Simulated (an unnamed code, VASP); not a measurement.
# Li2MoO3: PBEsol and r²SCAN

The system is a periodic cell of composition Li2MoO3. A relaxation of cell and atoms at the r²SCAN+rVV10 level (12 atoms, 6×6×6 k mesh) finished in 2.8 min in the unnamed code, on 4 threads of an Arm Neoverse V2.

Starting cell: 12 atoms, space group P-1, edges of 4.908, 4.930 and 5.210 Å, angles of 82.1°, 71.3° and 62.7°, 8.84 Å³ per atom. Relaxation of cell and atoms, computed with the unnamed code. Further output: fields on a grid. Settings: plane waves to 500 eV with PAW; a 6×6×6 k mesh; no spin polarisation. r²SCAN+rVV10 took 2.8 min on 4 threads of an Arm Neoverse V2. Result: relaxed volume 8.84 Å³/atom, gap 0.22 eV.

The cell is the same as at the start above. Single point with forces and stress, computed with VASP 6.6.1. Settings: plane waves to 750 eV with PAW (Li_sv, Mo_sv, O); a 6×6×4 k mesh; no spin polarisation; PBEsol. Result: gap 0.10 eV, pressure 0.3 GPa, largest force 0.119 eV/Å.

The r²SCAN+rVV10 run was launched with `dft run input.yaml --threads 4 --pin off --max-ram 4608MiB --backend cpu --events-out ev --progress --plain --runs-dir out`.

Times are wall-clock times, each measured once on a shared host, where other jobs can slow it. The unnamed code was a development build of December 2026, and later builds may differ in speed. Gaps are read on the k mesh, which can miss the band edges. The results hold for the settings shown, and need not be converged.
